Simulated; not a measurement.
# The cost of calculations on O

The system is a crystal of composition O. A run at the G₀W₀@PBE level (4 atoms, 4×4×6 k mesh) needed 12 min, on 2 threads of an Arm Neoverse V2.

Cell: 4 atoms, space group Cmme, edges of 4.043, 4.026 and 2.988 Å, angles of 90°, 111.6° and 90°, 11.30 Å³ per atom. Single points, computed with an electronic-structure code. Settings: no spin polarisation.

| Method | Basis | k mesh | Gap (eV) | Pressure (GPa) | Largest force (eV/Å) | Wall time | Hardware | Notes |
| --- | --- | --- | --- | --- | --- | --- | --- | --- |
| PBE | PAW, 420 eV | 8×6×10 | 0.91 | 6.0 | 0.667 | 5.8 s | 4 threads, AMD EPYC 7571 | also forces, stress, bands on a path and fields on a grid |
| r²SCAN | PAW, 500 eV | 8×6×10 | 0.99 | 0.9 | 0.065 | 11 s | 4 threads, AMD EPYC 7571 | also forces, stress, bands on a path and fields on a grid |
| HSE06 | PAW, 420 eV | 6×4×6 | 1.70 | −3.2 | 1.411 | 78 s | 4 threads, AMD EPYC 7571 | also forces, stress and bands on a path |
| PBE0 | PAW, 420 eV | 6×4×6 | 2.41 | −3.3 | 1.412 | 51 s | 2 threads, Arm Neoverse V2 | also forces, stress and bands on a path |
| G₀W₀@HSE06 | PAW, 420 eV | 4×4×4 | 2.70 | – | – | 3.7 min | 2 threads, Arm Neoverse V1 | 170 empty bands; screening to 140 eV; contour deformation |
| G₀W₀@PBE | PAW, 420 eV | 4×4×6 | 2.07 | – | – | 12 min | 2 threads, Arm Neoverse V2 | 334 empty bands; screening to 220 eV; contour deformation |
| G₀W₀@r²SCAN | PAW, 500 eV | 6×6×8 | 2.04 | – | – | 6.5 min | 2 threads, Arm Neoverse V1 | 73 empty bands; screening to 80 eV; contour deformation |

No ratio to PBE is drawn for the higher levels, since the runs differ in hardware or settings. The 2.70 eV of G₀W₀@HSE06 is a quasiparticle gap; its starting point has 1.70 eV.

Starting cell: 4 atoms, space group P2/c, edges of 4.349, 4.311 and 3.081 Å, angles of 90°, 109.2° and 90°, 13.64 Å³ per atom. Relaxations of cell and atoms, computed with an electronic-structure code. Settings: a 6×6×8 k mesh; no spin polarisation. Each one ran with 2 threads of an Arm Neoverse V2.

| Method | Basis | Relaxed volume (Å³/atom) | Gap (eV) | Wall time | Notes |
| --- | --- | --- | --- | --- | --- |
| PBE-D4 | PAW, 420 eV | 13.62 | 1.04 | 6.7 s |  |
| r²SCAN+rVV10 | PAW, 500 eV | 11.30 | 0.97 | 59 s | also fields on a grid |

No ratio is drawn from the two times, since the runs differ in settings.

The G₀W₀@PBE run was launched with `dft run input.yaml --threads 2 --pin off --max-ram 2211MiB --backend cpu --events-out ev --progress --plain --runs-dir out`.

Times are wall-clock times, each measured once on a host shared with other jobs, which makes it rough. The program was a development build of December 2026, and later builds may differ in speed. Gaps are read on the k mesh, which can miss the band edges. The results hold for the settings shown, and need not be converged.
